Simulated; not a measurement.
# How long does CCSD(T) take for Si2H4OCl?

Si2H4OCl (SMILES Cl[SiH]1[OH+][SiH2]1) has 8 atoms, and is taken here with a charge of +1 and with spin multiplicity 1. A run at the CCSD(T)/def2-SVP level (88 basis functions) took 12 s, on 1 thread of an AMD EPYC (Zen 3). Every run below took under a minute.

Neighbour distances include: Si–Cl 2.02 Å, Si–Si 2.28 Å, Si–O 1.82 to 1.83 Å, Si–H 1.47 to 1.48 Å. Single points, computed with an electronic-structure code. Each run used 1 thread of an AMD EPYC (Zen 3).

| Method | Basis | Energy (hartree) | Correlation energy (hartree) | Wall time | Notes |
| --- | --- | --- | --- | --- | --- |
| MP2 | def2-TZVPP (213 functions) | −1115.08685 | −0.64694 | 16 s | 16 frozen orbitals |
| CCSD(T) | def2-SVP (88 functions) | −1114.52962 | −0.55613 | 12 s | 16 frozen orbitals |

No ratio is drawn from the two times, since the runs differ in settings.

The CCSD(T)/def2-SVP run was launched with `dft run input.yaml --threads 1 --pin off --max-ram 2610MiB --events-out events.jsonl --progress --plain --runs-dir runs`.

Times are wall-clock times, each measured once on a host shared with other jobs, which makes it rough. The times of the program are those of a development build of December 2026. Unless noted, its times include a search for a lower state from other starts. Results belong to these settings; their convergence is not shown here.
